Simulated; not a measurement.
Timings for NaLaTe2: PBE, HSE06 and more

The system is a crystal of composition NaLaTe2. A run at the HSE06 level (4 atoms, 4×4×4 k mesh) took 2.9 min, on 4 threads of an Arm Neoverse N1. Every run below took under five minutes.

Cell: 4 atoms, space group Cmmm, edges of 4.646, 4.646 and 6.335 Å, angles of 90°, 90° and 89°, 34.19 Å³ per atom. Single points with forces, stress and bands on a path, run with an electronic-structure code. Settings: no spin polarisation. Hardware for each run: 4 threads of an Arm Neoverse N1.

Method  Basis        k mesh  Gap (eV)  Pressure (GPa)  Wall time
PBE     PAW, 420 eV  6×6×4   0.31      0.2             6.4 s
r²SCAN  PAW, 500 eV  6×6×4   0.56      0.0             15 s
HSE06   PAW, 420 eV  4×4×4   0.75      −0.3            2.9 min

No ratio to PBE is drawn for r²SCAN or HSE06, since the runs differ in settings.

The HSE06 run was launched with:
    dft run input.yaml --threads 4 --pin off --max-ram 3686MiB --backend cpu --events-out ev --progress --plain --runs-dir out

Each time is the wall time of a single run on a shared host, where other jobs can slow it. The program was a development build of December 2026, and later builds may differ in speed. Gaps are read on the k mesh, which can miss the band edges. The results hold for the settings shown, and need not be converged.
